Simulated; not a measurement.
# How long does HSE06 take for Si8H2?

The system is a slab of composition Si8H2. A relaxation of the atoms at the HSE06 level (10 atoms, 6×6×1 k mesh) needed 3.0 min, on 4 threads of an Arm Neoverse N1.

Starting cell: 10 atoms, edges of 3.840, 3.840 and 27.191 Å, angles of 90°, 90° and 60°. Relaxations of the atoms, run with an electronic-structure code. Further output: fields on a grid. Settings: no spin polarisation.
- PBE (plane waves to 420 eV with PAW; 8×8×1 mesh): 11 s on 4 threads of an Intel Xeon Platinum 8259CL (Cascade Lake); gap 1.00 eV
- r²SCAN (plane waves to 500 eV with PAW; 8×8×1 mesh): 15 s on 4 threads of an Intel Xeon Platinum 8488C (Sapphire Rapids); gap 1.19 eV
- HSE06 (plane waves to 420 eV with PAW; 6×6×1 mesh): 3.0 min on 4 threads of an Arm Neoverse N1; gap 1.57 eV

No ratio to PBE is drawn for r²SCAN or HSE06, since the runs differ in hardware and settings.

The HSE06 run was launched with `dft run input.yaml --threads 4 --pin off --max-ram 10240MiB --backend cpu --events-out ev --progress --plain --runs-dir out`.

Each time is the wall time of a single run on a host shared with other jobs, which makes it rough. The times of the program are those of a development build of December 2026. Gaps lie between the cell's highest filled and lowest empty level on the k mesh. Results belong to these settings; their convergence is not shown here.
